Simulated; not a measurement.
# The cost of calculations on C2H5BBrF

C2H5BBrF has 10 atoms, and is taken here as neutral and with spin multiplicity 1. A run at the CCSD(T)/def2-TZVPP level (242 basis functions) finished in 1.9 min, on 4 threads of an Intel Xeon Platinum 8488C (Sapphire Rapids). Every run below took under five minutes.

Neighbour distances include: C–Br 2.15 Å, B–Br 2.22 Å, C–F 1.33 Å, C–C 1.49 Å. Single points, run with an electronic-structure code. Each run used 4 threads of an Intel Xeon Platinum 8488C (Sapphire Rapids).

| Method | Basis | Energy (hartree) | Correlation energy (hartree) | HOMO–LUMO gap (eV) | Dipole (D) | Wall time | Notes |
| --- | --- | --- | --- | --- | --- | --- | --- |
| PBE-D4 | def2-TZVPP (242 functions) | −2777.51293 | – | 4.50 | 2.23 | 1.8 s | also forces |
| r²SCAN-D4 | def2-TZVPP (242 functions) | −2778.01886 | – | 5.03 | 2.32 | 2.9 s | also forces |
| PBE0-D4 | def2-TZVPP (242 functions) | −2777.61735 | – | 6.81 | – | 2.2 s |  |
| ωB97M-V | def2-TZVPP (242 functions) | −2777.91120 | – | 11.15 | 2.30 | 7.5 s | also forces |
| ωB97X-V | def2-TZVPP (242 functions) | −2777.83894 | – | 11.41 | – | 5.5 s |  |
| B2PLYP | def2-TZVPP (242 functions) | −2777.59751 | – | – | – | 4.1 s | 13 frozen orbitals |
| MP2 | def2-QZVPP (467 functions) | −2776.64909 | −1.34676 | – | – | 18 s | 13 frozen orbitals |
| CCSD(T) | def2-TZVPP (242 functions) | −2776.29152 | −1.04752 | – | – | 1.9 min | 13 frozen orbitals |

With matching settings and hardware, r²SCAN-D4/def2-TZVPP took about 1.6 times as long as PBE-D4/def2-TZVPP, and ωB97M-V/def2-TZVPP about 4.3 times. No ratio to PBE-D4/def2-TZVPP is drawn for the other higher levels, since the runs differ in settings.

The CCSD(T)/def2-TZVPP run was launched with `dft run in.yaml --threads 4 --pin off --events-out ev --progress --plain --max-ram 10444MiB`.

Times are wall-clock times, each measured once on a host shared with other jobs, which makes it rough. The times of the program are those of a development build of December 2026. Unless noted, its times include a search for a lower state from other starts. The results hold for the settings shown, and need not be converged.
